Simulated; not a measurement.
# C5H5FS at 2 levels of theory: results, times and hardware

C5H5FS (SMILES Cc1sccc1F) has 12 atoms, and is taken here as neutral and with spin multiplicity 3, which need not be its ground state. A run at the PBE0/def2-SVPD level (190 basis functions) needed 17 s, on 2 threads of an Arm Neoverse V2. Every run below took under a minute.

Neighbour distances: C–S 1.74 Å, C–F 1.35 Å, C–C 1.38 to 1.49 Å, C–H 1.10 to 1.11 Å. Single point, run with an electronic-structure code. Settings: def2-SVPD (190 functions); unrestricted. PBE0 took 17 s on 2 threads of an Arm Neoverse V2. Result: energy −690.64845 hartree.

Another geometry was used too. Neighbour distances: C–S 1.72 to 1.73 Å, C–F 1.35 Å, C–C 1.35 to 1.49 Å, C–H 1.07 to 1.09 Å. Single point, run with an electronic-structure code. Settings: def2-SVP (127 functions); unrestricted; no search from other starts. r²SCAN-D4 took 6.9 s on 2 threads of an Arm Neoverse V2. Result: energy −690.90296 hartree.

The PBE0/def2-SVPD run was launched with `dft run input.yaml --threads 2 --pin off --max-ram 4350MiB --events-out events.jsonl --progress --plain --runs-dir runs`.

Times are wall-clock times, each measured once on a shared host, where other jobs can slow it. The program was a development build of December 2026, and later builds may differ in speed. Unless noted, its times include a search for a lower state from other starts. The results hold for the settings shown, and need not be converged.
